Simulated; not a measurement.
# The cost of calculations on Cs2CaBr4

The system is a crystal of composition Cs2CaBr4. A run at the HSE06 level (7 atoms, 4×4×4 k mesh) took 3.0 min, on 4 threads of an Intel Xeon 6975P-C (Granite Rapids). Every run below took under five minutes.

Cell: 7 atoms, space group I4/mmm, edges of 9.901 Å, angles of 146.7°, 146.7° and 47.8°, 41.61 Å³ per atom. Single points with forces, stress and bands on a path, run with an electronic-structure code. Settings: no spin polarisation. Hardware for each run: 4 threads of an Intel Xeon 6975P-C (Granite Rapids).

| Method | Basis | k mesh | Gap (eV) | Pressure (GPa) | Largest force (eV/Å) | Wall time | Notes |
| --- | --- | --- | --- | --- | --- | --- | --- |
| PBE | PAW, 420 eV | 6×6×6 | 4.38 | 0.5 | 0.041 | 5.7 s |  |
| r²SCAN | PAW, 500 eV | 6×6×6 | 5.03 | 0.0 | 0.002 | 8.8 s | also fields on a grid |
| HSE06 | PAW, 420 eV | 4×4×4 | 5.51 | 0.3 | 0.026 | 3.0 min |  |
| PBE0 | PAW, 420 eV | 4×4×4 | 6.23 | 0.3 | 0.021 | 3.2 min |  |

No ratio to PBE is drawn for r²SCAN, HSE06 or PBE0, since the runs differ in settings.

Starting cell: 7 atoms, space group I4/mmm, edges of 9.729 Å, angles of 146.5°, 146.5° and 48.1°, 39.93 Å³ per atom. Relaxation of cell and atoms, computed with an electronic-structure code. Settings: plane waves to 500 eV with PAW; a 6×6×6 k mesh; no spin polarisation. r²SCAN+rVV10 took 59 s on 4 threads of an Arm Neoverse V1. Result: relaxed volume 40.29 Å³/atom, gap 4.99 eV.

The HSE06 run was launched with `dft run input.yaml --threads 4 --pin off --max-ram 5529MiB --backend cpu --events-out ev --progress --plain --runs-dir out`.

Each time is the wall time of a single run on a shared host, where other jobs can slow it. The program was a development build of December 2026, and later builds may differ in speed. Gaps are read on the k mesh, which can miss the band edges. Results belong to these settings; their convergence is not shown here.
